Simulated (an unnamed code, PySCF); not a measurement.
# CH5NO at 6 levels of theory: results, times and hardware

CH5NO (SMILES CNO) has 8 atoms, and is taken here as neutral and with spin multiplicity 1. A run at the CCSD(T)/def2-TZVPP level (163 basis functions) took 39 s in the unnamed code, on 2 threads of an Intel Xeon at 2.5 GHz (Skylake/Cascade Lake).

Neighbour distances include: N–O 1.42 Å, C–N 1.45 Å, O–H 0.96 Å, N–H 1.02 Å. NMR calculations, computed with PySCF 2.14.0 (with in-house routines). Settings: pcSseg-2 (178 functions); density fitting. Each run used 1 thread of an Arm Neoverse N1.

| Method | Mean C shielding (ppm) | Mean H shielding (ppm) | HOMO–LUMO gap (eV) | Notes |
| --- | --- | --- | --- | --- |
| KT3 | 138.4 | 28.30 | 5.35 |  |
| B97-2 | 141.2 | 28.37 | 7.43 |  |
| PBE0 | 141.8 | 28.26 | 7.67 | also field gradients and fields on a grid |
| ωB97X-D | 142.0 | 28.36 | 11.34 |  |

On like hardware and at like settings, ωB97X-D took about as long as KT3. No ratio to KT3 is drawn for PBE0, since the runs differ in settings.

Neighbour distances include: N–O 1.42 Å, C–N 1.45 Å, O–H 0.96 Å, N–H 1.02 Å. Single points, run with the unnamed code. Each run used 2 threads of an Intel Xeon at 2.5 GHz (Skylake/Cascade Lake).

| Method | Basis | Energy (hartree) | Correlation energy (hartree) | HOMO–LUMO gap (eV) | Dipole (D) | Wall time | Notes |
| --- | --- | --- | --- | --- | --- | --- | --- |
| PBE0 | def2-TZVPD (159 functions) | −170.90531 | – | 7.38 | 0.68 | 5.4 s | also forces |
| CCSD(T) | def2-TZVPP (163 functions) | −170.77748 | −0.68414 | – | – | 39 s | 3 frozen orbitals |

No cost ratio is given, since the runs differ in settings.

Another geometry was used too. Neighbour distances include: N–O 1.43 Å, C–N 1.45 Å, O–H 0.97 Å, N–H 1.02 Å. Single point, run with the unnamed code. Settings: def2-SVP (67 functions); no search from other starts. r²SCAN-D4 took 2.6 s on 2 threads of an Intel Xeon at 2.5 GHz (Skylake/Cascade Lake). Result: energy −170.79327 hartree.

The CCSD(T)/def2-TZVPP run was launched with `dft run input.yaml --threads 2 --pin off --max-ram 4350MiB --events-out events.jsonl --progress --plain --runs-dir runs`.

Times are wall-clock times, each measured once on a host shared with other jobs, which makes it rough. The unnamed code was a development build of December 2026, and later builds may differ in speed. Unless noted, its times include a search for a lower state from other starts. The results hold for the settings shown, and need not be converged.
